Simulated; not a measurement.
# How long does PBE0 take for AlGeH7O?

AlGeH7O has 10 atoms, and is taken here as neutral and with spin multiplicity 1. A geometry optimisation at the PBE0-D4/def2-SVP level (99 basis functions) finished in 54 s, on 2 threads of an Intel Xeon Platinum 8259CL (Cascade Lake).

Neighbour distances at the start include: Ge–O 1.77 Å, Al–O 1.70 Å, Ge–H 1.54 Å, Al–H 1.58 to 1.59 Å. No bond of normal length joins AlGeH5O and H2, which come within 2.21 Å. Geometry optimisation, computed with an electronic-structure code. Settings: def2-SVP (99 functions). PBE0-D4 took 54 s on 2 threads of an Intel Xeon Platinum 8259CL (Cascade Lake). Result: energy −2398.01339 hartree, dipole 0.96 D.

Neighbour distances at the start include: Ge–O 1.78 Å, Al–O 1.72 Å, Ge–H 1.55 to 1.56 Å, Al–H 1.59 to 1.60 Å. No bond of normal length joins AlGeH5O and H2, which come within 2.21 Å. Geometry optimisation, computed with an electronic-structure code. Settings: def2-SVP (99 functions). PBE took 25 s on 2 threads of an Arm Neoverse V2. Result: energy −2397.91947 hartree, dipole 1.06 D.

The PBE0-D4 run was launched with `dft run input.yaml --threads 2 --pin off --max-ram 3072MiB --backend cpu --events-out ev --progress --plain --runs-dir out`.

Times are wall-clock times, each measured once on a shared host, where other jobs can slow it. The program was a development build of December 2026, and later builds may differ in speed. Unless noted, its times include a search for a lower state from other starts. Results belong to these settings; their convergence is not shown here.
